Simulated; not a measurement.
# Timings for C6H3Cl3: r²SCAN, CCSD(T) and more

C6H3Cl3 (SMILES C=C1C(=CCl)C(Cl)=C1Cl) has 12 atoms, and is taken here as neutral and with spin multiplicity 1. A run at the CCSD(T)/def2-SVP level (153 basis functions) needed 38 s, on 4 threads of an Arm Neoverse V1.

Neighbour distances: C–Cl 1.70 to 1.74 Å, C–C 1.33 to 1.50 Å, C–H 1.09 Å. Single points, computed with an electronic-structure code. Hardware for each run: 4 threads of an Arm Neoverse V1.

| Method | Basis | Energy (hartree) | Correlation energy (hartree) | HOMO–LUMO gap (eV) | Dipole (D) | Wall time | Notes |
| --- | --- | --- | --- | --- | --- | --- | --- |
| PBE0 | def2-SVPD (225 functions) | −1609.65644 | – | 5.15 | 0.28 | 7.2 s | also forces |
| MP2 | def2-TZVPP (354 functions) | −1608.96168 | −1.49777 | – | – | 14 s | 21 frozen orbitals |
| CCSD(T) | def2-SVP (153 functions) | −1608.01702 | −1.28562 | – | – | 38 s | 21 frozen orbitals |

No ratio to PBE0/def2-SVPD is drawn for MP2/def2-TZVPP or CCSD(T)/def2-SVP, since the runs differ in settings.

Another geometry was used too. Neighbour distances: C–Cl 1.69 to 1.71 Å, C–C 1.32 to 1.49 Å, C–H 1.08 Å. Single point, run with an electronic-structure code. Settings: def2-SVP (153 functions); no search from other starts. r²SCAN-D4 took 2.5 s on 4 threads of an Arm Neoverse V1. Result: energy −1610.12947 hartree.

The CCSD(T)/def2-SVP run was launched with `dft run input.yaml --threads 4 --pin off --max-ram 7830MiB --events-out events.jsonl --progress --plain --runs-dir runs`.

Each time is the wall time of a single run on a shared host, where other jobs can slow it. The times of the program are those of a development build of December 2026. Unless noted, its times include a search for a lower state from other starts. Results belong to these settings; their convergence is not shown here.
